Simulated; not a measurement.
# Timings for Rb2MgF4: PBEsol and r²SCAN

The system is a crystal of composition Rb2MgF4. A relaxation of cell and atoms at the r²SCAN+rVV10 level (7 atoms, 4×4×8 k mesh) needed 37 s, on 4 threads of an Arm Neoverse V1. Every run below took under five minutes.

Starting cell: 7 atoms, space group Cmmm, edges of 6.669, 6.669 and 3.329 Å, angles of 90°, 90° and 103°, 20.60 Å³ per atom. Relaxation of cell and atoms, run with an electronic-structure code. Settings: plane waves to 500 eV with PAW; a 4×4×8 k mesh; no spin polarisation. r²SCAN+rVV10 took 37 s on 4 threads of an Arm Neoverse V1. Result: relaxed volume 20.48 Å³/atom, gap 5.90 eV.

Starting cell: 7 atoms, space group P1, edges of 6.562, 6.578 and 3.390 Å, angles of 90.2°, 91° and 101.9°, 20.45 Å³ per atom. Relaxation of cell and atoms, run with an electronic-structure code. Further output: fields on a grid. Settings: plane waves to 420 eV with PAW; a 4×4×6 k mesh; no spin polarisation. PBEsol took 61 s on 4 threads of an Arm Neoverse V1. Result: relaxed volume 20.60 Å³/atom, gap 5.47 eV.

The r²SCAN+rVV10 run was launched with `dft run input.yaml --threads 4 --pin off --max-ram 4608MiB --backend cpu --events-out ev --progress --plain --runs-dir out`.

Each time is the wall time of a single run on a shared host, where other jobs can slow it. The times of the program are those of a development build of December 2026. Gaps are read on the k mesh, which can miss the band edges. Results belong to these settings; their convergence is not shown here.
